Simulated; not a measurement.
# The cost of calculations on CH7BClN

CH7BClN has 11 atoms, and is taken here as neutral and with spin multiplicity 1. A geometry optimisation at the PBE0/6-31G* level (78 basis functions) took 54 s, on 1 thread of an AMD EPYC 7R43 (Zen 3).

Neighbour distances at the start include: B–N 1.48 Å, B–C 1.57 Å, Cl–H 1.33 Å, N–H 1.01 Å. No bond of normal length joins CH6BN and HCl, which come within 2.25 Å. Geometry optimisation, computed with an electronic-structure code. Settings: 6-31G* (78 functions). PBE0 took 54 s on 1 thread of an AMD EPYC 7R43 (Zen 3). Result: energy −581.83947 hartree, dipole 3.19 D.

Neighbour distances at the start include: B–N 1.48 Å, B–C 1.56 Å, Cl–H 1.34 Å, N–H 1.01 Å. No bond of normal length joins CH6BN and HCl, which come within 2.25 Å. Geometry optimisation, run with an electronic-structure code. Settings: def2-SVP (95 functions). r²SCAN-D4 took 22 s on 4 threads of an Arm Neoverse V1. Result: energy −581.83273 hartree, dipole 2.97 D.

The PBE0/6-31G* run was launched with `dft run input.yaml --threads 1 --pin off --max-ram 2048MiB --backend cpu --events-out ev --progress --plain --runs-dir out`.

Each time is the wall time of a single run on a shared host, where other jobs can slow it. The program was a development build of December 2026, and later builds may differ in speed. Unless noted, its times include a search for a lower state from other starts. Results belong to these settings; their convergence is not shown here.
